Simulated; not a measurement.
# What PBE0 and B3LYP cost for BSiNH7Cl

BSiNH7Cl has 11 atoms, and is taken here as neutral and with spin multiplicity 1. A geometry optimisation at the B3LYP-D4/def2-SVP level (99 basis functions) needed 28 s, on 2 threads of an Intel Xeon 6975P-C (Granite Rapids).

Neighbour distances at the start include: Si–N 1.77 Å, B–N 1.48 Å, Cl–H 1.33 Å, Si–H 1.48 to 1.49 Å. No bond of normal length joins BSiNH6 and HCl, which come within 2.26 Å. Geometry optimisation, run with an electronic-structure code. Settings: def2-SVP (99 functions). B3LYP-D4 took 28 s on 2 threads of an Intel Xeon 6975P-C (Granite Rapids). Result: energy −833.30584 hartree, dipole 2.44 D.

Neighbour distances at the start include: Si–N 1.76 Å, B–N 1.48 Å, Cl–H 1.33 Å, Si–H 1.49 to 1.50 Å. No bond of normal length joins BSiNH6 and HCl, which come within 2.26 Å. Geometry optimisation, run with an electronic-structure code. Settings: def2-SVP (99 functions). PBE0 took 17 s on 2 threads of an AMD EPYC 9R45 (Zen 5). Result: energy −832.86547 hartree, dipole 2.52 D.

The B3LYP-D4 run was launched with `dft run input.yaml --threads 2 --pin off --max-ram 3072MiB --backend cpu --events-out ev --progress --plain --runs-dir out`.

Times are wall-clock times, each measured once on a shared host, where other jobs can slow it. The times of the program are those of a development build of December 2026. Unless noted, its times include a search for a lower state from other starts. Results belong to these settings; their convergence is not shown here.
